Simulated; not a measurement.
# C4H6Br2N2Ni: results and run times by method

C4H6Br2N2Ni has 15 atoms, and is taken here as neutral and with spin multiplicity 1. A run at the RPA@PBE/def2-TZVP level (363 basis functions) needed 8.1 s, on one NVIDIA H100 GPU and 2 threads of an AMD EPYC 7R13 (Zen 3), building on an earlier run. Every run below took under a minute.

Neighbour distances: Ni–Br 2.33 Å, Ni–C 1.81 Å, C–N 1.18 to 1.41 Å, C–H 1.11 Å. Single points, computed with an electronic-structure code. Settings: no search from other starts.

| Method | Basis | Energy (hartree) | Correlation energy (hartree) | HOMO–LUMO gap (eV) | Wall time | Hardware | Notes |
| --- | --- | --- | --- | --- | --- | --- | --- |
| PBE-D4 | def2-TZVP (363 functions) | −6921.06352 | – | 1.75 | 11 s | 1 × NVIDIA H100 + 2 threads, AMD EPYC 7R13 (Zen 3) | started from an earlier run |
| revPBE-D4 | def2-TZVP (363 functions) | −6921.81392 | – | 1.76 | 10 s | 1 × NVIDIA H100 + 2 threads, AMD EPYC 7R13 (Zen 3) | started from an earlier run |
| B97M-V | def2-TZVP (363 functions) | −6921.10299 | – | 2.41 | 10 s | 1 × NVIDIA H100 + 2 threads, AMD EPYC 7R13 (Zen 3) | started from an earlier run |
| r²SCAN-D4 | def2-TZVP (363 functions) | −6922.18631 | – | 2.10 | 13 s | 1 × NVIDIA H100 + 2 threads, AMD EPYC 7R13 (Zen 3) | started from an earlier run |
| HF | STO-3G (90 functions) | −6839.90145 | – | 7.44 | 12 s | 2 threads, AMD EPYC 7R13 (Zen 3) |  |
| PBE0-D4 | def2-TZVP (363 functions) | −6921.21305 | – | 4.67 | 8.0 s | 1 × NVIDIA H100 + 2 threads, AMD EPYC 7R13 (Zen 3) | started from an earlier run |
| ωB97X-V | def2-TZVP (363 functions) | −6921.64193 | – | 9.12 | 16 s | 1 × NVIDIA H100 + 2 threads, AMD EPYC 7R13 (Zen 3) | started from an earlier run |
| RPA@PBE | def2-TZVP (363 functions) | −6918.78850 | −3.37797 | – | 8.1 s | 1 × NVIDIA H100 + 2 threads, AMD EPYC 7R13 (Zen 3) | 29 frozen orbitals; started from an earlier run |

No ratio to PBE-D4/def2-TZVP is drawn for the higher levels, because of a start from an earlier run. A busy host probably lengthened several of these runs.

The RPA@PBE/def2-TZVP run was launched with `dft run in.yaml --threads 2 --pin off --events-out ev --progress --plain --max-ram 32768MiB --backend cuda --devices 0, --max-vram 18GiB`.

Times are wall-clock times, each measured once on a shared host, where other jobs can slow it. Other jobs may have used the GPU too. The program was a development build of December 2026, and later builds may differ in speed. Results belong to these settings; their convergence is not shown here.
